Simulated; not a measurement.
# What HF and r²SCAN cost for MgGaNH5O

MgGaNH5O has 9 atoms, and is taken here as neutral and with spin multiplicity 2. A run at the r²SCAN-D4/def2-SVP level (103 basis functions) needed 4.2 s, on 2 threads of an Arm Neoverse V1. Every run below took under ten seconds.

Neighbour distances include: Ga–O 1.72 Å, Mg–O 1.82 Å, Mg–N 2.18 Å, Mg–H 1.58 Å. No bond of normal length joins MgGaNH4O and H, which come within 2.01 Å. Single points, computed with an electronic-structure code. Settings: unrestricted. Hardware for each run: 2 threads of an Arm Neoverse V1.
- r²SCAN-D4 (def2-SVP, 103 functions; no search from other starts): 4.2 s; energy −2257.41204 hartree
- HF (STO-3G, 42 functions): 4.5 s; energy −2228.58416 hartree

No cost ratio is given, since the runs differ in settings. ⟨S²⟩ of the unrestricted determinant reaches 1.36, against 0.75 for a pure spin state.

The r²SCAN-D4/def2-SVP run was launched with `dft run input.yaml --threads 2 --pin off --max-ram 4350MiB --events-out events.jsonl --progress --plain --runs-dir runs`.

Times are wall-clock times, each measured once on a shared host, where other jobs can slow it. The program was a development build of December 2026, and later builds may differ in speed. Unless noted, its times include a search for a lower state from other starts. The results hold for the settings shown, and need not be converged.
